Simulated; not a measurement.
MgBSiH5O at 2 levels of theory: results, times and hardware

MgBSiH5O (SMILES [MgH][BH]O[SiH3]) has 9 atoms, and is taken here as neutral and with spin multiplicity 1. A geometry optimisation at the PBE0-D4/def2-SVPD level (128 basis functions) finished in 43 s, on 1 thread of an Intel Xeon Platinum 8488C (Sapphire Rapids). Every run below took under a minute.

Neighbour distances at the start include: Si–O 1.71 Å, Mg–B 2.32 Å, B–O 1.37 Å, Si–H 1.50 Å. Geometry optimisations, run with an electronic-structure code. Settings: def2-SVPD (128 functions). Hardware for each run: 1 thread of an Intel Xeon Platinum 8488C (Sapphire Rapids).

Method   Energy (hartree)  Dipole (D)  Wall time
HF       −590.78965        1.48        40 s
PBE0-D4  −592.08305        1.78        43 s

No cost ratio is given, because of possibly different numbers of steps.

The PBE0-D4 run was launched with:
    dft run input.yaml --threads 1 --pin off --max-ram 2560MiB --backend cpu --events-out ev --progress --plain --runs-dir out

Times are wall-clock times, each measured once on a host shared with other jobs, which makes it rough. The times of the program are those of a development build of December 2026. Unless noted, its times include a search for a lower state from other starts. Results belong to these settings; their convergence is not shown here.
